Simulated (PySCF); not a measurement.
# How long does PBE0 take for C2H3F3Se?

C2H3F3Se (SMILES FC(F)(F)C[SeH]) has 9 atoms, and is taken here as neutral and with spin multiplicity 1. An NMR calculation at the PBE0/pcSseg-1 level (141 basis functions) finished in 58 s in PySCF, on 1 thread of an Intel Xeon at 2.5 GHz. Every run below took under a minute.

Neighbour distances include: C–Se 1.97 Å, C–F 1.34 Å, C–C 1.51 Å, Se–H 1.45 Å. NMR calculations, run with PySCF 2.14.0 (with in-house routines). Settings: density fitting.
- B97-D (def2-TZVPP, 245 functions): 33 s on 1 thread of an Arm Neoverse V2; mean C shielding 97.5 ppm, mean H shielding 28.98 ppm, HOMO–LUMO gap 4.68 eV
- PBE0 (pcSseg-1, 141 functions; also field gradients and fields on a grid): 58 s on 1 thread of an Intel Xeon at 2.5 GHz; mean C shielding 103.4 ppm, mean H shielding 28.86 ppm, HOMO–LUMO gap 6.90 eV

No cost ratio is given, since the runs differ in hardware and settings.

Times are wall-clock times, each measured once on a host shared with other jobs, which makes it rough. The results hold for the settings shown, and need not be converged.
